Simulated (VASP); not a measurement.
Timings for Zn16NS15: PBE and r²SCAN

The system is a supercell of composition Zn16NS15 with a charge of −1 per cell. A run at the r²SCAN level (32 atoms, 3×3×2 k mesh) finished in 73 min in VASP, with 1 MPI rank on an AMD EPYC (Zen 5).

Cell: 32 atoms, edges of 7.612, 7.612 and 12.476 Å, angles of 90°, 90° and 120°, 19.56 Å³ per atom. Single points with forces and stress, run with VASP 6.6.1. Settings: a 3×3×2 k mesh; no spin polarisation.

Method  Basis                   Largest force (eV/Å)  Wall time  Hardware                                         Notes
PBE     PAW (N, S, Zn), 520 eV  0.032                 22 min     1 MPI rank, Intel Xeon 6975P-C (Granite Rapids)
r²SCAN  PAW (N, S, Zn), 580 eV  0.069                 73 min     1 MPI rank, AMD EPYC (Zen 5)                     also field gradients

No cost ratio is given, since the runs differ in hardware and settings. The time of r²SCAN includes a first step with PBE, which took 21 min.

Each step of the r²SCAN run was launched with:
    mpirun -np 1 vasp_std > vasp.out

Each time is the wall time of a single run on a host shared with other jobs, which makes it rough. The results hold for the settings shown, and need not be converged.
